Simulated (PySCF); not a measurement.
# Timings for C4H3F5O2: CAM-B3LYP and PBE0

C4H3F5O2 (SMILES COC(OC(F)(F)F)=C(F)F) has 14 atoms, and is taken here as neutral and with spin multiplicity 1. An NMR calculation at the PBE0/pcSseg-1 level (202 basis functions) needed 30 s in PySCF, on 1 thread of an Arm Neoverse V1.

Neighbour distances: C–F 1.30 to 1.33 Å, C–O 1.34 to 1.42 Å, C–C 1.34 Å, C–H 1.10 Å. TDDFT calculation with polarisability, computed with PySCF 2.14.0 (with in-house routines). Settings: def2-SVPD (265 functions); density fitting; continuum solvent, benzene. CAM-B3LYP (6 singlets) took 77 s on 1 thread of an Arm Neoverse V1. Result: lowest singlet excitation 6.77 eV, HOMO–LUMO gap 9.83 eV.

The geometry is the same as above. NMR calculation, run with PySCF 2.14.0 (with in-house routines). Settings: pcSseg-1 (202 functions); density fitting; continuum solvent, water. PBE0 took 30 s on 1 thread of an Arm Neoverse V1. Result: mean C shielding 64.4 ppm, mean H shielding 27.42 ppm, HOMO–LUMO gap 7.69 eV.

Times are wall-clock times, each measured once on a shared host, where other jobs can slow it. Results belong to these settings; their convergence is not shown here.
